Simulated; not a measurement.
# What PBEsol and HSE06 cost for CuZn15Si16P32

The system is a supercell of composition CuZn15Si16P32 with a charge of +1 per cell. A run at the HSE06 level (64 atoms, 1×1×1 shifted k mesh) needed 19 s, on one NVIDIA GB200 GPU and 8 threads of an Arm Neoverse V2. Every run below took under a minute.

Cell: 64 atoms, edges of 10.705, 10.705 and 10.445 Å, angles of 90°, 18.70 Å³ per atom. Single point with forces, populations and analysis of states, computed with an electronic-structure code. Settings: plane waves to 420 eV with PAW; a 1×1×1 shifted k mesh; no spin polarisation; symmetry off. HSE06 took 19 s on one NVIDIA GB200 GPU and 8 threads of an Arm Neoverse V2. Result: largest force 0.478 eV/Å.

At one k point in this cell, the results of HSE06 may be off.

Starting cell: 64 atoms, edges of 10.705, 10.705 and 10.445 Å, angles of 90°, 18.70 Å³ per atom. Its atoms' positions may differ from those above. Relaxation of the atoms, run with an electronic-structure code. Further output: populations. Settings: plane waves to 420 eV with PAW; a 1×1×1 shifted k mesh; no spin polarisation; symmetry off. PBEsol took 4.9 s on one NVIDIA GB200 GPU and 8 threads of an Arm Neoverse V2. Result: gap 0.15 eV.

The HSE06 run was launched with `dft run in.yaml --threads 8 --pin off --max-ram 118750MiB --runs-dir r --events-out ev --progress --plain --backend cuda --devices 0, --max-vram 170GiB`.

Each time is the wall time of a single run on a host shared with other jobs, which makes it rough. Other jobs may have used the GPU too. The program was a development build of December 2026, and later builds may differ in speed. Gaps lie between the cell's highest filled and lowest empty level on the k mesh. The results hold for the settings shown, and need not be converged.
